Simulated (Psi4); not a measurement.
The cost of calculations on C2HClN

C2HClN (SMILES N#C[CH-]Cl) has 5 atoms, and is taken here with a charge of −1 and with spin multiplicity 1. A run at the MP2/jun-cc-pVTZ level (174 basis functions) took 11 s in Psi4, on 1 thread of an AMD EPYC 7R43 (Zen 3). Every run below took under a minute.

Neighbour distances: C–Cl 1.81 Å, C–N 1.17 Å, C–C 1.36 Å, C–H 1.09 Å. Single points, run with Psi4 1.11.

Method   Basis                              Energy (hartree)  Correlation energy (hartree)  HOMO–LUMO gap (eV)  Wall time  Hardware                         Notes
revSCAN  6-311++G(2d,2p) (126 functions)    −591.77499        –                             3.15                11 s       1 thread, AMD EPYC 9B45 (Zen 5)  density fitting; also forces
HF       6-311++G(3df,3pd) (182 functions)  −590.29222        –                             7.38                6.6 s      1 thread, AMD EPYC 7R43 (Zen 3)  density fitting
B3LYP    6-31G* (66 functions)              −591.73374        –                             4.62                14 s       1 thread, AMD EPYC 7R43 (Zen 3)  Cartesian functions
PBE0     def2-SVP (65 functions)            −591.18617        –                             5.32                7.2 s      1 thread, AMD EPYC 9R45 (Zen 5)
MP2      jun-cc-pVTZ (174 functions)        −591.00823        −0.70717                      –                   11 s       1 thread, AMD EPYC 7R43 (Zen 3)  8 frozen orbitals; density fitting; density fitting for correlation
CCSD(T)  6-31G** (65 functions)             −590.78814        −0.58382                      –                   6.3 s      1 thread, AMD EPYC 9B45 (Zen 5)  8 frozen orbitals

No ratio to revSCAN/6-311++G(2d,2p) is drawn for the higher levels, since the runs differ in hardware or settings. The highest filled level lies above zero in at least one run, where the extra charge is then held only by the finite basis.

The MP2/jun-cc-pVTZ run was launched with:
    psi4 -n 1 c2hcln.in c2hcln.out

Each time is the wall time of a single run on a shared host, where other jobs can slow it. The results hold for the settings shown, and need not be converged.
